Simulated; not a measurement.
Hg2O2 at 10 levels of theory: results, times and hardware

Hg2O2 has 4 atoms, and is taken here with a charge of −1 and with spin multiplicity 4, which need not be its ground state. A run at the CCSD(T)/def2-SVPD level (116 basis functions) finished in 2.5 min, on 4 threads of an Arm Neoverse V1, building on an earlier run. Every run below took under five minutes.

Neighbour distances: Hg–Hg 3.00 Å, O–O 1.21 Å. No bond of normal length joins Hg2 and O2, which come within 3.32 Å. Single points, run with an electronic-structure code. Settings: unrestricted; no search from other starts; core potential; started from an earlier run. Each one ran with 4 threads of an Arm Neoverse V1.

Method      Basis                       Energy (hartree)  Correlation energy (hartree)  Wall time  Notes
PBE-D4      def2-TZVPD (172 functions)  −457.36426        –                             4.0 s
B97M-V      def2-TZVPD (172 functions)  −457.35417        –                             19 s
r²SCAN-D4   def2-TZVPD (172 functions)  −457.49361        –                             8.5 s
HSE06-D4    def2-TZVPD (172 functions)  −457.25501        –                             5.5 s
PBE0-D4     def2-TZVPD (172 functions)  −457.26160        –                             7.0 s
r²SCAN0-D4  def2-TZVPD (172 functions)  −457.34389        –                             13 s
B2PLYP      def2-TZVPD (172 functions)  −456.94703        –                             12 s       2 frozen orbitals
MP2         def2-TZVPD (172 functions)  −456.11631        −1.36515                      4.9 s      2 frozen orbitals
RPA@PBE     def2-TZVPD (172 functions)  −456.50885        −1.82956                      9.0 s      2 frozen orbitals
CCSD(T)     def2-SVPD (116 functions)   −455.66087        −1.12352                      2.5 min    2 frozen orbitals

No ratio to PBE-D4/def2-TZVPD is drawn for the higher levels, because of different settings or a start from an earlier run. The highest filled level lies above zero in at least one run, where the extra charge is then held only by the finite basis.

The CCSD(T)/def2-SVPD run was launched with:
    dft run in.yaml --threads 4 --pin off --events-out ev --progress --plain --max-ram 3916MiB

Times are wall-clock times, each measured once on a shared host, where other jobs can slow it. The program was a development build of December 2026, and later builds may differ in speed. Results belong to these settings; their convergence is not shown here.
